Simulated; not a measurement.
# Timings for CoB17O26: LDA, r²SCAN and more

The system is a supercell of composition CoB17O26 with a charge of −1 per cell. A run at the r²SCAN level (44 atoms, 1×1×1 shifted k mesh) finished in 19 s, on 8 threads of an Arm Neoverse V1.

Cell: 44 atoms, edges of 7.531, 7.531 and 8.366 Å, angles of 90°, 90° and 120°, 9.34 Å³ per atom. Single points with forces, computed with an electronic-structure code. Settings: a 1×1×1 shifted k mesh; spin-polarised; total moment held. Hardware for each run: 8 threads of an Arm Neoverse V1.

| Method | Basis | Gap (eV) | Largest force (eV/Å) | Net moment (μB) | Wall time |
| --- | --- | --- | --- | --- | --- |
| LDA | PAW (an earlier set), 420 eV | 0.64 | 0.378 | 1.00 | 9.0 s |
| PBEsol | PAW (an earlier set), 550 eV | 0.93 | 0.025 | 1.00 | 13 s |
| r²SCAN | PAW (an earlier set), 500 eV | 2.11 | – | 1.00 | 19 s |

No ratio to LDA is drawn for r²SCAN, since the runs differ in settings.

The r²SCAN run was launched with `dft run input.yaml --threads 8 --pin off --max-ram 19783MiB --backend cpu --events-out ev --progress --plain --runs-dir out`.

Each time is the wall time of a single run on a host shared with other jobs, which makes it rough. The program was a development build of December 2026, and later builds may differ in speed. With spin, its times can include a search for a lower state. Gaps lie between the cell's highest filled and lowest empty level on the k mesh. The 1×1×1 mesh is coarse, and a denser one would cost more. Some runs may not have reached the lowest state. The results hold for the settings shown, and need not be converged.
